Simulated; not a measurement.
# Timings for Si18N24F: PBE, HSE06 and more

The system is a supercell of composition Si18N24F with a charge of −1 per cell. A run at the HSE06 level (43 atoms, 1×1×1 shifted k mesh) took 7.1 s, on one NVIDIA H100 GPU and 4 threads of an AMD EPYC 7R13 (Zen 3).

Cell: 43 atoms, edges of 7.664, 7.664 and 8.779 Å, angles of 90°, 90° and 120°, 10.38 Å³ per atom. Single points with forces, run with an electronic-structure code. Settings: no spin polarisation. Each one ran with one NVIDIA H100 GPU and 4 threads of an AMD EPYC 7R13 (Zen 3).

| Method | Basis | k mesh | Gap (eV) | Largest force (eV/Å) | Wall time |
| --- | --- | --- | --- | --- | --- |
| PBE | PAW, 420 eV | 2×2×2 shifted | 4.71 | 0.192 | 2.1 s |
| r²SCAN | PAW, 500 eV | 1×1×1 shifted | 5.54 | 0.281 | 3.3 s |
| HSE06 | PAW, 420 eV | 1×1×1 shifted | 6.39 | 0.379 | 7.1 s |

No ratio to PBE is drawn for r²SCAN or HSE06, since the runs differ in settings.

Each time is the wall time of a single run on a host shared with other jobs, which makes it rough. Other jobs may have used the GPU too. The program was a development build of December 2026, and later builds may differ in speed. Gaps lie between the cell's highest filled and lowest empty level on the k mesh. The 1×1×1 mesh is coarse, and a denser one would cost more. Results belong to these settings; their convergence is not shown here.
